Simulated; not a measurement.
Timings for C6H6ClNO: r²SCAN, CCSD(T) and more

C6H6ClNO (SMILES COc1cc(Cl)ccn1) has 15 atoms, and is taken here as neutral and with spin multiplicity 1. A run at the CCSD(T)/def2-SVP level (160 basis functions) finished in 2.6 min, on 2 threads of an Arm Neoverse V1. Every run below took under five minutes.

Neighbour distances include: C–Cl 1.74 Å, C–O 1.35 to 1.43 Å, C–N 1.34 Å, C–C 1.39 to 1.42 Å. Single points, computed with an electronic-structure code. Hardware for each run: 2 threads of an Arm Neoverse V1.

Method   Basis                       Energy (hartree)  Correlation energy (hartree)  Wall time  Notes
MP2      def2-TZVPP (374 functions)  −821.21982        −1.57155                      35 s       13 frozen orbitals
CCSD(T)  def2-SVP (160 functions)    −820.44802        −1.36445                      2.6 min    13 frozen orbitals

No cost ratio is given, since the runs differ in settings.

Another geometry was used too. Neighbour distances include: C–Cl 1.72 Å, C–O 1.34 to 1.42 Å, C–N 1.32 Å, C–C 1.38 to 1.40 Å. Single point, computed with an electronic-structure code. Settings: def2-SVP (160 functions); no search from other starts. r²SCAN-D4 took 5.7 s on 2 threads of an Arm Neoverse V1. Result: energy −821.78154 hartree, HOMO–LUMO gap 4.55 eV.

The CCSD(T)/def2-SVP run was launched with:
    dft run input.yaml --threads 2 --pin off --max-ram 5220MiB --events-out events.jsonl --progress --plain --runs-dir runs

Each time is the wall time of a single run on a host shared with other jobs, which makes it rough. The program was a development build of December 2026, and later builds may differ in speed. Unless noted, its times include a search for a lower state from other starts. Results belong to these settings; their convergence is not shown here.
